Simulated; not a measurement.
Ni2Sb3 at 2 levels of theory: results, times and hardware

The system is a crystal of composition Ni2Sb3. A relaxation of cell and atoms at the r²SCAN level (5 atoms, 6×6×4 k mesh) needed 4.9 min, on 1 thread of an Intel Xeon Platinum 8259CL (Cascade Lake).

Starting cell: 5 atoms, space group P-3m1, edges of 4.240, 4.240 and 5.145 Å, angles of 90°, 90° and 120°, 16.02 Å³ per atom. Relaxation of cell and atoms, computed with an electronic-structure code. Settings: plane waves to 500 eV with PAW; a 6×6×4 k mesh; no spin polarisation. r²SCAN took 4.9 min on 1 thread of an Intel Xeon Platinum 8259CL (Cascade Lake). Result: relaxed volume 20.14 Å³/atom, no gap.

Starting cell: 5 atoms, space group P-3m1, edges of 4.278, 4.278 and 5.191 Å, angles of 90°, 90° and 120°, 16.46 Å³ per atom. Relaxation of cell and atoms, computed with an electronic-structure code. Settings: plane waves to 420 eV with PAW; a 6×6×4 k mesh; no spin polarisation. PBE took 2.1 min on 1 thread of an Arm Neoverse V1. Result: relaxed volume 20.68 Å³/atom, no gap.

The r²SCAN run was launched with:
    dft run input.yaml --threads 1 --pin off --max-ram 2560MiB --backend cpu --events-out ev --progress --plain --runs-dir out

Times are wall-clock times, each measured once on a shared host, where other jobs can slow it. The times of the program are those of a development build of December 2026. The results hold for the settings shown, and need not be converged.
